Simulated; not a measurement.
# The cost of calculations on C3H6ClIn

C3H6ClIn has 11 atoms, and is taken here with a charge of −1 and with spin multiplicity 2. A run at the PBE0/x2c-TZVPPall level (279 basis functions) took 20 s, on 4 threads of an AMD EPYC 9R45 (Zen 5). Every run below took under a minute.

Neighbour distances: In–Cl 2.37 Å, In–C 2.12 to 2.13 Å, C–C 1.33 Å, C–H 1.09 Å. Single point with forces, run with an electronic-structure code. Settings: x2c-TZVPPall (279 functions); unrestricted; scalar-relativistic. PBE0 took 20 s on 4 threads of an AMD EPYC 9R45 (Zen 5). Result: energy −6460.09398 hartree.

Another geometry was used too. Neighbour distances: In–Cl 2.42 Å, In–C 2.09 to 2.27 Å, C–C 1.37 Å, C–H 0.82 to 1.26 Å. No bond of normal length joins C3H5ClIn and H, which come within 1.41 Å. The geometry need not be a minimum. Single point, run with an electronic-structure code. Settings: def2-TZVPD (267 functions); unrestricted; core potential. revPBE0-D3(BJ)-ATM took 6.5 s on 4 threads of an AMD EPYC 9R45 (Zen 5). Result: energy −768.02746 hartree.

The PBE0/x2c-TZVPPall run was launched with `dft run in.yaml --threads 4 --pin off --events-out ev --progress --plain --max-ram 10444MiB`.

Each time is the wall time of a single run on a shared host, where other jobs can slow it. The times of the program are those of a development build of December 2026. Unless noted, its times include a search for a lower state from other starts. Results belong to these settings; their convergence is not shown here.
